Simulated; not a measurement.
The cost of calculations on CH2F3V

CH2F3V has 7 atoms, and is taken here as neutral and with spin multiplicity 1. A run at the CCSD(T)/def2-TZVP level (181 basis functions) needed 97 s, on 4 threads of an Arm Neoverse V2, building on an earlier run. Every run below took under five minutes.

Neighbour distances: V–F 1.70 to 1.73 Å, V–C 1.77 Å, C–H 1.10 Å. Single points, computed with an electronic-structure code. Settings: def2-TZVP (181 functions); no search from other starts; started from an earlier run. Each one ran with 4 threads of an Arm Neoverse V2.

Method     Energy (hartree)  Correlation energy (hartree)  HOMO–LUMO gap (eV)  Wall time  Notes
LDA        −1278.74588       –                             1.53                1.1 s
PBE-D4     −1282.58877       –                             1.61                1.5 s
r²SCAN-D4  −1282.95781       –                             1.94                3.7 s
HF         −1280.36930       –                             11.51               3.8 s
PBE0-D4    −1282.55102       –                             4.23                2.5 s
ωB97M-V    −1282.92594       –                             9.05                8.0 s
ωB97X-V    −1282.83676       –                             9.08                7.0 s
B2PLYP     −1282.73827       –                             –                   12 s       9 frozen orbitals; also forces
RPA@PBE    −1282.36819       −2.14463                      –                   3.8 s      9 frozen orbitals
CCSD(T)    −1281.85261       −1.48329                      –                   97 s       9 frozen orbitals

No ratio to PBE-D4 is drawn for the higher levels, because of different settings or a start from an earlier run. The T1 diagnostic reaches 0.049, so coupled cluster is less dependable here than usual.

The CCSD(T) run was launched with:
    dft run in.yaml --threads 4 --pin off --events-out ev --progress --plain --max-ram 3916MiB

Times are wall-clock times, each measured once on a shared host, where other jobs can slow it. The times of the program are those of a development build of December 2026. The results hold for the settings shown, and need not be converged.
